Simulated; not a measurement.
The cost of calculations on Si128C

The system is a supercell of composition Si128C with a charge of −1 per cell. A run at the HSE06 level (129 atoms, 1×1×1 shifted k mesh) finished in 3.6 min, on one NVIDIA H100 GPU and 4 threads of an AMD EPYC 7R13 (Zen 3). Every run below took under five minutes.

Cell: 129 atoms, edges of 15.366 Å, angles of 60°, 19.89 Å³ per atom. Single points with forces, populations, fields on a grid and analysis of states, computed with an electronic-structure code. Settings: a 1×1×1 shifted k mesh; spin-polarised; symmetry off. Hardware for each run: one NVIDIA H100 GPU and 4 threads of an AMD EPYC 7R13 (Zen 3).

Method  Basis        Gap (eV)  Largest force (eV/Å)  Net moment (μB)  Wall time
r²SCAN  PAW, 500 eV  0.33      0.351                 1.00             46 s
HSE06   PAW, 420 eV  –         0.428                 –                3.6 min

No ratio is drawn from the two times, since the runs differ in settings. At one k point in this cell, the results of HSE06 may be off.

The HSE06 run was launched with:
    dft run in.yaml --threads 4 --pin off --max-ram 42750MiB --runs-dir r --events-out ev --progress --plain --backend cuda --devices 0, --max-vram 37GiB

Times are wall-clock times, each measured once on a host shared with other jobs, which makes it rough. Other jobs may have used the GPU too. The times of the program are those of a development build of December 2026. With spin, its times can include a search for a lower state. Gaps lie between the cell's highest filled and lowest empty level on the k mesh. The results hold for the settings shown, and need not be converged.
